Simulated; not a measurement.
# ZnGa47N47 at 2 levels of theory: results, times and hardware

The system is a supercell of composition ZnGa47N47 with a charge of −1 per cell. A run at the HSE06 level (95 atoms, 1×1×1 shifted k mesh) needed 2.0 min, on one NVIDIA H100 GPU and 4 threads of an AMD EPYC 7R13 (Zen 3).

Cell: 95 atoms, edges of 9.548, 11.025 and 10.371 Å, angles of 90°, 11.49 Å³ per atom. Single points with forces, populations and analysis of states, run with an electronic-structure code. Settings: a 1×1×1 shifted k mesh; spin-polarised; symmetry off. Each run used one NVIDIA H100 GPU and 4 threads of an AMD EPYC 7R13 (Zen 3).

| Method | Basis | Gap (eV) | Largest force (eV/Å) | Net moment (μB) | Wall time |
| --- | --- | --- | --- | --- | --- |
| r²SCAN | PAW, 500 eV | 0.82 | 0.121 | 1.00 | 13 s |
| HSE06 | PAW, 420 eV | 1.19 | 0.220 | 1.00 | 2.0 min |

No ratio is drawn from the two times, since the runs differ in settings.

The HSE06 run was launched with `dft run in.yaml --threads 4 --pin off --max-ram 42750MiB --runs-dir r --events-out ev --progress --plain --backend cuda --devices 0, --max-vram 37GiB`.

Each time is the wall time of a single run on a host shared with other jobs, which makes it rough. Other jobs may have used the GPU too. The times of the program are those of a development build of December 2026. With spin, its times can include a search for a lower state. Gaps lie between the cell's highest filled and lowest empty level on the k mesh. The results hold for the settings shown, and need not be converged.
